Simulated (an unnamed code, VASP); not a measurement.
# What r²SCAN cost for MgAu2Se2

The system is a crystal of composition MgAu2Se2. A relaxation of cell and atoms at the r²SCAN+rVV10 level (5 atoms, 8×8×8 k mesh) needed 3.4 min in the unnamed code, on 2 threads of an Arm Neoverse V2.

Starting cell: 5 atoms, space group I4/mmm, edges of 6.944 Å, angles of 145.8°, 145.8° and 49.1°, 21.01 Å³ per atom. Relaxation of cell and atoms, run with the unnamed code. Further output: fields on a grid. Settings: plane waves to 500 eV with PAW; an 8×8×8 k mesh; no spin polarisation. r²SCAN+rVV10 took 3.4 min on 2 threads of an Arm Neoverse V2. Result: relaxed volume 21.38 Å³/atom, no gap.

The cell is the same as at the start above. Single point with forces and stress, run with VASP 6.6.1. Settings: plane waves to 520 eV with PAW (Au, Mg, Se); a 6×6×6 k mesh; no spin polarisation; PBEsol. Result: no gap, pressure −0.1 GPa, largest force 0.025 eV/Å.

The r²SCAN+rVV10 run was launched with `dft run input.yaml --threads 2 --pin off --max-ram 2211MiB --backend cpu --events-out ev --progress --plain --runs-dir out`.

Times are wall-clock times, each measured once on a shared host, where other jobs can slow it. The times of the unnamed code are those of a development build of December 2026. Results belong to these settings; their convergence is not shown here.
